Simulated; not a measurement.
# How long does CCSD(T) take for C3H8BF?

C3H8BF (SMILES CB(C)CF) has 13 atoms, and is taken here as neutral and with spin multiplicity 1. A run at the CCSD(T)/def2-TZVPP level (267 basis functions) took 4.0 min, on 4 threads of an Arm Neoverse V1. Every run below took under five minutes.

Neighbour distances: C–F 1.39 Å, B–C 1.56 to 1.57 Å, C–H 1.09 to 1.10 Å. Single points, run with an electronic-structure code. Each one ran with 4 threads of an Arm Neoverse V1.

| Method | Basis | Energy (hartree) | Correlation energy (hartree) | HOMO–LUMO gap (eV) | Dipole (D) | Wall time | Notes |
| --- | --- | --- | --- | --- | --- | --- | --- |
| BLYP-D4 | def2-TZVPP (267 functions) | −243.85264 | – | 5.41 | – | 2.5 s |  |
| revPBE-D4 | def2-TZVPP (267 functions) | −243.87547 | – | 5.37 | – | 2.3 s |  |
| B97M-V | def2-TZVPP (267 functions) | −243.91173 | – | 6.20 | – | 9.0 s |  |
| r²SCAN-D4 | def2-TZVPP (267 functions) | −243.79741 | – | 6.05 | 1.79 | 5.5 s | also forces |
| HSE06-D4 | def2-TZVPP (267 functions) | −243.64181 | – | 7.10 | – | 3.3 s |  |
| PBE0-D4 | def2-TZVPP (267 functions) | −243.65601 | – | 7.90 | – | 3.1 s |  |
| r²SCAN0-D4 | def2-TZVPP (267 functions) | −243.77509 | – | 8.35 | – | 5.5 s |  |
| PBE-QIDH | def2-TZVPP (267 functions) | −243.61678 | – | – | – | 6.5 s | 5 frozen orbitals |
| MP2 | def2-QZVPP (525 functions) | −243.43864 | −0.93801 | – | – | 29 s | 5 frozen orbitals |
| RPA@PBE | def2-TZVPP (267 functions) | −243.88959 | −1.44982 | – | – | 6.5 s | 5 frozen orbitals |
| CCSD(T) | def2-TZVPP (267 functions) | −243.44401 | −0.95453 | – | – | 4.0 min | 5 frozen orbitals |

At the same numerical settings on the same kind of machine, PBE-QIDH/def2-TZVPP took about 2.6 times as long as BLYP-D4/def2-TZVPP, RPA@PBE/def2-TZVPP about 2.6 times and CCSD(T)/def2-TZVPP about 97 times. No ratio to BLYP-D4/def2-TZVPP is drawn for r²SCAN-D4/def2-TZVPP or MP2/def2-QZVPP, since the runs differ in settings.

The CCSD(T)/def2-TZVPP run was launched with `dft run in.yaml --threads 4 --pin off --events-out ev --progress --plain --max-ram 10444MiB`.

Times are wall-clock times, each measured once on a shared host, where other jobs can slow it. The times of the program are those of a development build of December 2026. Unless noted, its times include a search for a lower state from other starts. Results belong to these settings; their convergence is not shown here.
